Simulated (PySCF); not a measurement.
How long does B3LYP take for CH9AlN2?

CH9AlN2 (SMILES C[NH][AlH2-][NH3+]) has 13 atoms, and is taken here as neutral and with spin multiplicity 1. An NMR calculation at the B3LYP/pcSseg-2 level (277 basis functions) took 32 s in PySCF, on 1 thread of an Arm Neoverse V1. Every run below took under a minute.

Neighbour distances include: Al–N 1.81 to 2.09 Å, C–N 1.44 Å, Al–H 1.61 Å, N–H 1.01 to 1.02 Å. NMR calculations, run with PySCF 2.14.0 (with in-house routines). Settings: pcSseg-2 (277 functions); density fitting. Each one ran with 1 thread of an Arm Neoverse V1.

Method   Mean C shielding (ppm)  Mean H shielding (ppm)  HOMO–LUMO gap (eV)  Wall time
KT3      144.4                   28.99                   3.29                44 s
PBE      142.5                   28.75                   3.39                44 s
B3LYP    143.4                   29.02                   4.88                32 s
LC-ωPBE  155.5                   29.06                   10.09               59 s
PBE0     149.0                   28.89                   5.43                31 s

On like hardware and at like settings, PBE0 took about 0.71 times as long as PBE. A ratio under one can come from fewer iterations or a quieter host.

Times are wall-clock times, each measured once on a host shared with other jobs, which makes it rough. The results hold for the settings shown, and need not be converged.
